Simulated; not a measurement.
# MgZnTe2: results and run times by method

The system is a crystal of composition MgZnTe2. A run at the r²SCAN level (4 atoms, 6×6×4 k mesh) finished in 7.5 s, on 2 threads of an Intel Xeon Platinum 8488C (Sapphire Rapids). Every run below took under a minute.

Cell: 4 atoms, space group P4/mmm, edges of 4.133, 4.133 and 5.862 Å, angles of 90°, 25.03 Å³ per atom. Single points with forces, stress and bands on a path, run with an electronic-structure code. Settings: a 6×6×4 k mesh; no spin polarisation. Each one ran with 2 threads of an Intel Xeon Platinum 8488C (Sapphire Rapids).

| Method | Basis | Gap (eV) | Pressure (GPa) | Wall time |
| --- | --- | --- | --- | --- |
| PBE | PAW, 420 eV | none | 0.9 | 5.6 s |
| r²SCAN | PAW, 500 eV | none | 0.0 | 7.5 s |

No ratio is drawn from the two times, since the runs differ in settings.

Starting cell: 4 atoms, space group P4/mmm, edges of 4.160, 4.160 and 5.892 Å, angles of 90°, 25.49 Å³ per atom. Relaxation of cell and atoms, computed with an electronic-structure code. Settings: plane waves to 500 eV with PAW; a 6×6×4 k mesh; no spin polarisation. r²SCAN took 26 s on 2 threads of an Intel Xeon Platinum 8488C (Sapphire Rapids). Result: relaxed volume 25.03 Å³/atom, no gap.

The r²SCAN (single point) run was launched with `dft run input.yaml --threads 2 --pin off --max-ram 2211MiB --backend cpu --events-out ev --progress --plain --runs-dir out`.

Times are wall-clock times, each measured once on a shared host, where other jobs can slow it. The times of the program are those of a development build of December 2026. Results belong to these settings; their convergence is not shown here.
